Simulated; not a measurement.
# How long does r²SCAN take for ZrSeO?

The system is a crystal of composition ZrSeO. A relaxation of cell and atoms at the r²SCAN level (12 atoms, 5×5×5 k mesh) needed 4.7 min, on 2 threads of an AMD EPYC 7R43 (Zen 3), building on an earlier run. Every run below took under five minutes.

Starting cell: 12 atoms, space group P2_13, edges of 5.824 Å, angles of 90°, 16.46 Å³ per atom. Relaxation of cell and atoms, computed with an electronic-structure code. Further output: DOS, Bader charges, populations and fields on a grid. Settings: plane waves to 500 eV with PAW; a 5×5×5 k mesh; no spin polarisation; started from an earlier run. r²SCAN took 4.7 min on 2 threads of an AMD EPYC 7R43 (Zen 3). Result: relaxed volume 16.64 Å³/atom, gap 2.38 eV.

Starting cell: 12 atoms, space group P2_13, edges of 5.987 Å, angles of 90°, 17.89 Å³ per atom. Relaxation of the atoms, run with an electronic-structure code. Further output: DOS, Bader charges, populations and fields on a grid. Settings: plane waves to 420 eV with PAW; a 5×5×5 k mesh; no spin polarisation; started from an earlier run. PBE took 2.0 min on 2 threads of an Arm Neoverse V1. Result: gap 2.06 eV.

The r²SCAN run was launched with `dft run input.yaml --threads 2 --pin off --max-ram 3584MiB --backend cpu --events-out ev --progress --plain --runs-dir out`.

Each time is the wall time of a single run on a host shared with other jobs, which makes it rough. The program was a development build of December 2026, and later builds may differ in speed. Gaps are read on the k mesh, which can miss the band edges. The results hold for the settings shown, and need not be converged.
